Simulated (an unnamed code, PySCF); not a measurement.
# C4H12BNS at 4 levels of theory: results, times and hardware

C4H12BNS (SMILES CSBNC(C)C) has 19 atoms, and is taken here as neutral and with spin multiplicity 1. A run at the CCSD(T)/def2-SVP level (162 basis functions) took 54 s in the unnamed code, on 4 threads of an Arm Neoverse V2.

Neighbour distances include: C–S 1.82 Å, B–S 1.81 Å, C–N 1.46 Å, C–C 1.53 Å. Single points, run with the unnamed code. Each one ran with 4 threads of an Arm Neoverse V2.

| Method | Basis | Energy (hartree) | Correlation energy (hartree) | Wall time | Notes |
| --- | --- | --- | --- | --- | --- |
| MP2 | def2-TZVPP (396 functions) | −636.49043 | −1.19617 | 13 s | 11 frozen orbitals |
| CCSD(T) | def2-SVP (162 functions) | −635.98283 | −1.08637 | 54 s | 11 frozen orbitals |

No cost ratio is given, since the runs differ in settings.

Another geometry was used too. Neighbour distances include: C–S 1.83 Å, B–S 1.81 Å, C–N 1.45 Å, B–N 1.38 Å. TDDFT calculation with polarisability and fields on a grid, computed with PySCF 2.14.0 (with in-house routines). Settings: def2-SVPD (243 functions); density fitting; PBE0 (6 singlets and 2 triplets). Result: lowest singlet excitation 5.63 eV, HOMO–LUMO gap 6.84 eV.

Another geometry was used too. Neighbour distances include: C–S 1.83 Å, B–S 1.80 Å, C–N 1.45 Å, C–C 1.53 Å. Single point, run with the unnamed code. Settings: def2-SVP (162 functions); no search from other starts. r²SCAN-D4 took 2.5 s on 4 threads of an Arm Neoverse V2. Result: energy −637.03841 hartree.

The CCSD(T)/def2-SVP run was launched with `dft run input.yaml --threads 4 --pin off --max-ram 7830MiB --events-out events.jsonl --progress --plain --runs-dir runs`.

Times are wall-clock times, each measured once on a shared host, where other jobs can slow it. The times of the unnamed code are those of a development build of December 2026. Unless noted, its times include a search for a lower state from other starts. Results belong to these settings; their convergence is not shown here.
